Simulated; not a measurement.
# C2H3BF at 3 levels of theory: results, times and hardware

C2H3BF (SMILES F[BH-]1C=C1) has 7 atoms, and is taken here with a charge of −1 and with spin multiplicity 1. A run at the CCSD(T)/def2-SVPD level (107 basis functions) needed 17 s, on 2 threads of an AMD EPYC (Zen 3). Every run below took under a minute.

Neighbour distances include: B–F 1.46 Å, C–C 1.33 Å, B–C 1.58 Å, C–H 1.10 Å. Single points, run with an electronic-structure code. Each run used 2 threads of an AMD EPYC (Zen 3).

| Method | Basis | Energy (hartree) | Correlation energy (hartree) | Wall time | Notes |
| --- | --- | --- | --- | --- | --- |
| MP2 | def2-TZVPPD (202 functions) | −202.36286 | −0.69982 | 8.4 s | 4 frozen orbitals |
| CCSD(T) | def2-SVPD (107 functions) | −202.06206 | −0.62665 | 17 s | 4 frozen orbitals |

No ratio is drawn from the two times, since the runs differ in settings.

Another geometry was used too. Neighbour distances include: B–F 1.47 Å, C–C 1.32 Å, B–C 1.56 Å, C–H 1.09 Å. Single point, run with an electronic-structure code. Settings: def2-SVPD (107 functions); no search from other starts. r²SCAN-D4 took 4.8 s on 2 threads of an AMD EPYC (Zen 3). Result: energy −202.46703 hartree.

The CCSD(T)/def2-SVPD run was launched with `dft run input.yaml --threads 2 --pin off --max-ram 4350MiB --events-out events.jsonl --progress --plain --runs-dir runs`.

Times are wall-clock times, each measured once on a host shared with other jobs, which makes it rough. The program was a development build of December 2026, and later builds may differ in speed. Unless noted, its times include a search for a lower state from other starts. Results belong to these settings; their convergence is not shown here.
